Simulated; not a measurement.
Timings for C3H7Ge: HF and r²SCAN

C3H7Ge (SMILES [GeH2][CH]1CC1) has 11 atoms, and is taken here as neutral and with spin multiplicity 2. A run at the r²SCAN-D4/def2-SVP level (109 basis functions) finished in 5.1 s, on 2 threads of an Arm Neoverse V1. Every run below took under ten seconds.

Neighbour distances: Ge–C 1.99 Å, C–C 1.49 to 1.50 Å, Ge–H 1.56 Å, C–H 1.08 Å. Single points, computed with an electronic-structure code. Settings: unrestricted. Each run used 2 threads of an Arm Neoverse V1.

Method     Basis                     Energy (hartree)  Wall time  Notes
r²SCAN-D4  def2-SVP (109 functions)  −2195.02149       5.1 s      no search from other starts
HF         STO-3G (40 functions)     −2167.96177       0.30 s

No cost ratio is given, since the runs differ in settings.

The r²SCAN-D4/def2-SVP run was launched with:
    dft run input.yaml --threads 2 --pin off --max-ram 4350MiB --events-out events.jsonl --progress --plain --runs-dir runs

Times are wall-clock times, each measured once on a shared host, where other jobs can slow it. The times of the program are those of a development build of December 2026. Unless noted, its times include a search for a lower state from other starts. The results hold for the settings shown, and need not be converged.
